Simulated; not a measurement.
# What PBE and CCSD(T) cost for Li4Al

Li4Al has 5 atoms, and is taken here with a charge of −1 and with spin multiplicity 1. A run at the CCSD(T)/def2-TZVPD level (111 basis functions) took 3.2 s, on 4 threads of an Arm Neoverse V2, building on an earlier run. Every run below took under ten seconds.

Neighbour distances: Li–Al 2.66 to 2.76 Å, Li–Li 2.92 to 3.19 Å. Single points, computed with an electronic-structure code. Settings: def2-TZVPD (111 functions). Hardware for each run: 4 threads of an Arm Neoverse V2.

| Method | Energy (hartree) | Correlation energy (hartree) | HOMO–LUMO gap (eV) | Wall time | Notes |
| --- | --- | --- | --- | --- | --- |
| PBE-D4 | −272.30592 | – | 0.40 | 0.75 s | no search from other starts; started from an earlier run |
| r²SCAN-D4 | −272.47198 | – | 0.52 | 1.6 s | no search from other starts; started from an earlier run |
| PBE0-D4 | −272.33606 | – | 1.26 | 1.1 s |  |
| CCSD(T) | −272.01051 | −0.33106 | – | 3.2 s | 5 frozen orbitals; no search from other starts; started from an earlier run |

No ratio to PBE-D4 is drawn for r²SCAN-D4, PBE0-D4 or CCSD(T), because of different settings or a start from an earlier run. The highest filled level lies above zero in at least one run, where the extra charge is then held only by the finite basis.

The CCSD(T) run was launched with `dft run in.yaml --threads 4 --pin off --events-out ev --progress --plain --max-ram 3916MiB`.

Times are wall-clock times, each measured once on a shared host, where other jobs can slow it. The program was a development build of December 2026, and later builds may differ in speed. Unless noted, its times include a search for a lower state from other starts. Results belong to these settings; their convergence is not shown here.
